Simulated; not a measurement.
# BSiNH5 at 6 levels of theory: results, times and hardware

BSiNH5 (SMILES B[SiH-]N) has 8 atoms, and is taken here with a charge of −1 and with spin multiplicity 1. A run at the CCSD(T)/def2-TZVPPD level (207 basis functions) finished in 48 s, on 2 threads of an Arm Neoverse V1. Every run below took under a minute.

Neighbour distances include: Si–N 1.79 Å, B–Si 1.85 Å, Si–H 1.50 Å, N–H 1.01 Å. Single points, computed with an electronic-structure code. Settings: def2-TZVPPD (207 functions). Each run used 2 threads of an Arm Neoverse V1.

| Method | Energy (hartree) | Correlation energy (hartree) | HOMO–LUMO gap (eV) | Wall time | Notes |
| --- | --- | --- | --- | --- | --- |
| PBE-D4 | −371.88689 | – | – | 2.4 s |  |
| r²SCAN-D4 | −372.06784 | – | – | 4.6 s |  |
| B3LYP-D4 | −372.18709 | – | – | 3.5 s |  |
| PBE0-D4 | −371.92202 | – | 3.22 | 3.0 s |  |
| ωB97M-V | −372.07463 | – | – | 11 s |  |
| CCSD(T) | −371.51879 | −0.53624 | – | 48 s | 7 frozen orbitals |

With matching settings and hardware, r²SCAN-D4 took about 1.9 times as long as PBE-D4, ωB97M-V about 4.4 times and CCSD(T) about 20 times. The highest filled level lies above zero in at least one run, where the extra charge is then held only by the finite basis.

The CCSD(T) run was launched with `dft run in.yaml --threads 2 --pin off --events-out ev --progress --plain --max-ram 4352MiB`.

Times are wall-clock times, each measured once on a host shared with other jobs, which makes it rough. The times of the program are those of a development build of December 2026. Unless noted, its times include a search for a lower state from other starts. Results belong to these settings; their convergence is not shown here.
